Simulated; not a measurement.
# Timings for CoCd31S32: PBEsol and HSE06

The system is a supercell of composition CoCd31S32 with a charge of −1 per cell. A run at the HSE06 level (64 atoms, 1×1×1 shifted k mesh) finished in 56 s, on one NVIDIA GB200 GPU and 8 threads of an Arm Neoverse V2. Every run below took under a minute.

Cell: 64 atoms, edges of 11.649 Å, angles of 90°, 24.70 Å³ per atom. Single point with forces, populations and analysis of states, run with an electronic-structure code. Settings: plane waves to 420 eV with PAW; a 1×1×1 shifted k mesh; no spin polarisation; symmetry off. HSE06 took 56 s on one NVIDIA GB200 GPU and 8 threads of an Arm Neoverse V2. Result: gap 1.44 eV, largest force 1.032 eV/Å.

The forces show that the atoms are well away from equilibrium.

Starting cell: 64 atoms, edges of 11.649 Å, angles of 90°, 24.70 Å³ per atom. Its atoms' positions may differ from those above. Relaxation of the atoms, run with an electronic-structure code. Further output: populations. Settings: plane waves to 420 eV with PAW; a 1×1×1 shifted k mesh; spin-polarised; symmetry off. PBEsol took 12 s on one NVIDIA GB200 GPU and 8 threads of an Arm Neoverse V2. Result: gap 0.31 eV, net moment 2.00 μB.

The HSE06 run was launched with `dft run in.yaml --threads 8 --pin off --max-ram 118750MiB --runs-dir r --events-out ev --progress --plain --backend cuda --devices 0, --max-vram 170GiB`.

Each time is the wall time of a single run on a host shared with other jobs, which makes it rough. Other jobs may have used the GPU too. The program was a development build of December 2026, and later builds may differ in speed. With spin, its times can include a search for a lower state. Gaps lie between the cell's highest filled and lowest empty level on the k mesh. Results belong to these settings; their convergence is not shown here.
